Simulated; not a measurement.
CH4NS: results and run times by method

CH4NS (SMILES NC=[SH+]) has 7 atoms, and is taken here with a charge of +1 and with spin multiplicity 1. A run at the CCSD(T)/def2-TZVPP level (160 basis functions) took 16 s, on 2 threads of an Arm Neoverse V1. Every run below took under a minute.

Neighbour distances include: C–S 1.68 Å, C–N 1.29 Å, S–H 1.35 Å, N–H 1.01 Å. Single points, run with an electronic-structure code. Settings: def2-TZVPP (160 functions). Each one ran with 2 threads of an Arm Neoverse V1.

Method     Energy (hartree)  Correlation energy (hartree)  HOMO–LUMO gap (eV)  Wall time  Notes
PBE-D4     −492.95757        –                             –                   1.4 s
r²SCAN-D4  −493.15975        –                             –                   2.7 s
B3LYP-D4   −493.26709        –                             –                   1.8 s
PBE0-D4    −492.99301        –                             6.45                1.7 s
ωB97M-V    −493.17419        –                             –                   4.8 s
CCSD(T)    −492.57243        −0.58872                      –                   16 s       7 frozen orbitals

On like hardware and at like settings, r²SCAN-D4 took about 2.0 times as long as PBE-D4, ωB97M-V about 3.6 times and CCSD(T) about 11 times.

The CCSD(T) run was launched with:
    dft run in.yaml --threads 2 --pin off --events-out ev --progress --plain --max-ram 4352MiB

Each time is the wall time of a single run on a shared host, where other jobs can slow it. The program was a development build of December 2026, and later builds may differ in speed. Unless noted, its times include a search for a lower state from other starts. The results hold for the settings shown, and need not be converged.
